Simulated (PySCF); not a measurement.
How long does PBE0 take for C4H9BS2?

C4H9BS2 (SMILES CC1CSCBS1) has 16 atoms, and is taken here as neutral and with spin multiplicity 1. An NMR calculation at the PBE0/pcSseg-1 level (178 basis functions) finished in 34 s in PySCF, on 1 thread of an Intel Xeon Platinum 8259CL (Cascade Lake). Every run below took under a minute.

Neighbour distances include: C–S 1.82 to 1.85 Å, B–S 1.75 Å, C–C 1.52 Å, B–C 1.58 Å. NMR calculation, computed with PySCF 2.14.0 (with in-house routines). Settings: pcSseg-1 (178 functions); density fitting. PBE0 took 34 s on 1 thread of an Intel Xeon Platinum 8259CL (Cascade Lake). Result: mean C shielding 153.7 ppm, mean H shielding 28.83 ppm, HOMO–LUMO gap 5.57 eV.

Another geometry was used too. Neighbour distances include: C–S 1.81 to 1.83 Å, B–S 1.76 Å, C–C 1.52 to 1.53 Å, B–C 1.57 Å. NMR calculation, computed with PySCF 2.14.0 (with in-house routines). Settings: pcSseg-1 (178 functions); density fitting; continuum solvent, benzene. PBE took 31 s on 1 thread of an Intel Xeon Platinum 8259CL (Cascade Lake). Result: mean C shielding 145.8 ppm, mean H shielding 28.76 ppm, HOMO–LUMO gap 3.42 eV.

Each time is the wall time of a single run on a shared host, where other jobs can slow it. The results hold for the settings shown, and need not be converged.
